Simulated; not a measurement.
# Timings for CHPSi: PBE, CCSDT(Q) and more

CHPSi has 4 atoms, and is taken here as neutral and with spin multiplicity 3, which need not be its ground state. A run at the CCSDT(Q)/cc-pVDZ level (55 basis functions) finished in 1.7 min, on 1 thread of an Arm Neoverse V1.

Neighbour distances: Si–P 2.02 Å, Si–C 1.73 Å, C–H 1.09 Å. Single points, computed with an electronic-structure code. Settings: cc-pVDZ (55 functions). Each one ran with 1 thread of an Arm Neoverse V1.

| Method | Energy (hartree) | Correlation energy (hartree) | Dipole (D) | Wall time | Notes |
| --- | --- | --- | --- | --- | --- |
| PBE | −669.03077 | – | – | 7.5 s | unrestricted |
| B97M-V | −669.22784 | – | – | 19 s | unrestricted |
| r²SCAN | −669.31144 | – | 1.26 | 12 s | unrestricted; also forces |
| HF | −667.99091 | – | – | 2.2 s | unrestricted |
| B3LYP | −669.41520 | – | – | 3.5 s | unrestricted |
| r²SCANh | −669.30432 | – | – | 6.0 s | unrestricted |
| ωB97M-V | −669.31549 | – | 1.19 | 20 s | unrestricted; also forces |
| B2PLYP | −669.07697 | – | – | 5.5 s | 11 frozen orbitals; unrestricted |
| RPA@PBE | −668.45786 | −0.53050 | – | 10 s | 11 frozen orbitals; unrestricted |
| SC-NEVPT2(10,10) | −668.26754 | – | – | 50 s | frozen core; restricted open-shell |
| CCSD(T) | −668.31272 | −0.32181 | – | 19 s | 11 frozen orbitals; unrestricted; also forces |
| CCSDT(Q) | −668.31899 | −0.32807 | – | 1.7 min | 11 frozen orbitals; unrestricted |

No ratio to PBE is drawn for the higher levels, because of different settings or searches for a lower state. ⟨S²⟩ of the unrestricted determinant reaches 2.83, against 2.00 for a pure spin state. CCSDT(Q) lies 6.27 millihartree below CCSD(T). The T1 diagnostic reaches 0.074, so coupled cluster is less dependable here than usual.

The CCSDT(Q) run was launched with `dft run in.yaml --threads 1 --pin off --events-out ev --progress --plain --max-ram 2393MiB`.

Each time is the wall time of a single run on a shared host, where other jobs can slow it. The program was a development build of December 2026, and later builds may differ in speed. Unless noted, its times include a search for a lower state from other starts. Results belong to these settings; their convergence is not shown here.
